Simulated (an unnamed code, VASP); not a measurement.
# YRhTe3: results and run times by method

The system is a crystal of composition YRhTe3. A relaxation of cell and atoms at the r²SCAN+rVV10 level (5 atoms, 8×8×8 k mesh) finished in 6.9 min in the unnamed code, on 2 threads of an Arm Neoverse N1.

Starting cell: 5 atoms, space group I-4m2, edges of 9.450 Å, angles of 157°, 157° and 32.8°, 25.85 Å³ per atom. Relaxation of cell and atoms, run with the unnamed code. Settings: plane waves to 500 eV with PAW; an 8×8×8 k mesh; no spin polarisation. r²SCAN+rVV10 took 6.9 min on 2 threads of an Arm Neoverse N1. Result: relaxed volume 26.96 Å³/atom, no gap.

The cell is the same as at the start above. Single point with forces, stress and fields on a grid, run with VASP 6.6.1. Settings: plane waves to 500 eV with PAW (Rh_pv, Te, Y_sv); a 6×6×6 k mesh; no spin polarisation; PBEsol. Result: no gap, pressure 0.0 GPa, largest force 0.012 eV/Å.

The r²SCAN+rVV10 run was launched with `dft run input.yaml --threads 2 --pin off --max-ram 2211MiB --backend cpu --events-out ev --progress --plain --runs-dir out`.

Times are wall-clock times, each measured once on a host shared with other jobs, which makes it rough. The times of the unnamed code are those of a development build of December 2026. Results belong to these settings; their convergence is not shown here.
